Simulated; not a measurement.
# AlSbTe4: results and run times by method

The system is a crystal of composition AlSbTe4. A relaxation of cell and atoms at the r²SCAN+rVV10 level (6 atoms, 6×6×4 k mesh) took 5.6 min, on 2 threads of an Arm Neoverse V2. Every run below took under ten minutes.

Starting cell: 6 atoms, space group C2/m, edges of 7.072, 7.072 and 7.345 Å, angles of 121.7°, 121.7° and 33.9°, 28.52 Å³ per atom. Relaxation of cell and atoms, computed with an electronic-structure code. Settings: plane waves to 500 eV with PAW; a 6×6×4 k mesh; no spin polarisation. r²SCAN+rVV10 took 5.6 min on 2 threads of an Arm Neoverse V2. Result: relaxed volume 29.45 Å³/atom, no gap.

Starting cell: 6 atoms, space group C2/m, edges of 7.921, 7.921 and 7.340 Å, angles of 117.5°, 117.5° and 30.7°, 34.46 Å³ per atom. Relaxation of cell and atoms, computed with an electronic-structure code. Settings: plane waves to 420 eV with PAW; a 6×6×4 k mesh; no spin polarisation. PBEsol took 3.4 min on 2 threads of an Arm Neoverse V2. Result: relaxed volume 28.52 Å³/atom, no gap.

The r²SCAN+rVV10 run was launched with `dft run input.yaml --threads 2 --pin off --max-ram 2211MiB --backend cpu --events-out ev --progress --plain --runs-dir out`.

Each time is the wall time of a single run on a shared host, where other jobs can slow it. The times of the program are those of a development build of December 2026. Results belong to these settings; their convergence is not shown here.
